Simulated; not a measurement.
# WO2: results and run times by method

WO2 has 3 atoms, and is taken here with a charge of −1 and with spin multiplicity 4, which need not be its ground state. A run at the CCSD(T)/def2-TZVPPD level (139 basis functions) took 16 s, on 4 threads of an Arm Neoverse V1, building on an earlier run. Every run below took under a minute.

Neighbour distances: W–O 1.76 Å. Single points, run with an electronic-structure code. Settings: unrestricted; core potential; started from an earlier run. Hardware for each run: 4 threads of an Arm Neoverse V1.

| Method | Basis | Energy (hartree) | Correlation energy (hartree) | Wall time | Notes |
| --- | --- | --- | --- | --- | --- |
| BLYP-D4 | def2-TZVPD (123 functions) | −217.68358 | – | 1.5 s | no search from other starts |
| PBE-D4 | def2-TZVPD (123 functions) | −217.59564 | – | 1.4 s | no search from other starts |
| r²SCAN-D4 | def2-TZVPD (123 functions) | −217.66705 | – | 3.5 s | no search from other starts |
| HF | def2-TZVPD (123 functions) | −216.26146 | – | 0.70 s | no search from other starts |
| B3LYP-D4 | def2-TZVPD (123 functions) | −217.71798 | – | 1.9 s | no search from other starts |
| BHLYP-D4 | def2-TZVPD (123 functions) | −217.47086 | – | 1.9 s | no search from other starts |
| PBE0-D4 | def2-TZVPD (123 functions) | −217.52166 | – | 1.8 s |  |
| MP2 | def2-TZVPD (123 functions) | −217.10683 | −0.84536 | 0.95 s | 2 frozen orbitals; no search from other starts |
| RPA@PBE | def2-TZVPD (123 functions) | −217.40515 | −1.20830 | 2.4 s | 2 frozen orbitals; no search from other starts |
| CCSD(T) | def2-TZVPPD (139 functions) | −217.18959 | −0.92257 | 16 s | 2 frozen orbitals; no search from other starts |

No ratio to PBE-D4/def2-TZVPD is drawn for the higher levels, because of different settings or a start from an earlier run. The highest filled level lies above zero in at least one run, where the extra charge is then held only by the finite basis.

The CCSD(T)/def2-TZVPPD run was launched with `dft run in.yaml --threads 4 --pin off --events-out ev --progress --plain --max-ram 3916MiB`.

Each time is the wall time of a single run on a shared host, where other jobs can slow it. The program was a development build of December 2026, and later builds may differ in speed. Unless noted, its times include a search for a lower state from other starts. Results belong to these settings; their convergence is not shown here.
